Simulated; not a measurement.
# C4H11GaO at 2 levels of theory: results, times and hardware

C4H11GaO (SMILES CCCC[O][GaH2]) has 17 atoms, and is taken here as neutral and with spin multiplicity 3, which need not be its ground state. A run at the PBE0/def2-SVPD level (229 basis functions) finished in 18 s, on 4 threads of an Intel Xeon 6975P-C (Granite Rapids).

Neighbour distances include: Ga–O 1.79 Å, C–O 1.40 Å, C–C 1.52 Å, Ga–H 1.56 to 1.57 Å. Single point, run with an electronic-structure code. Settings: def2-SVPD (229 functions); unrestricted. PBE0 took 18 s on 4 threads of an Intel Xeon 6975P-C (Granite Rapids). Result: energy −2158.01325 hartree.

Another geometry was used too. Neighbour distances include: Ga–O 1.71 Å, C–O 1.41 Å, C–C 1.52 to 1.53 Å, Ga–H 1.53 to 1.56 Å. Single point, run with an electronic-structure code. Settings: def2-SVP (157 functions); unrestricted; no search from other starts. r²SCAN-D4 took 2.4 s on 4 threads of an Intel Xeon 6975P-C (Granite Rapids). Result: energy −2158.39110 hartree.

The PBE0/def2-SVPD run was launched with `dft run input.yaml --threads 4 --pin off --max-ram 7830MiB --events-out events.jsonl --progress --plain --runs-dir runs`.

Times are wall-clock times, each measured once on a shared host, where other jobs can slow it. The times of the program are those of a development build of December 2026. Unless noted, its times include a search for a lower state from other starts. Results belong to these settings; their convergence is not shown here.
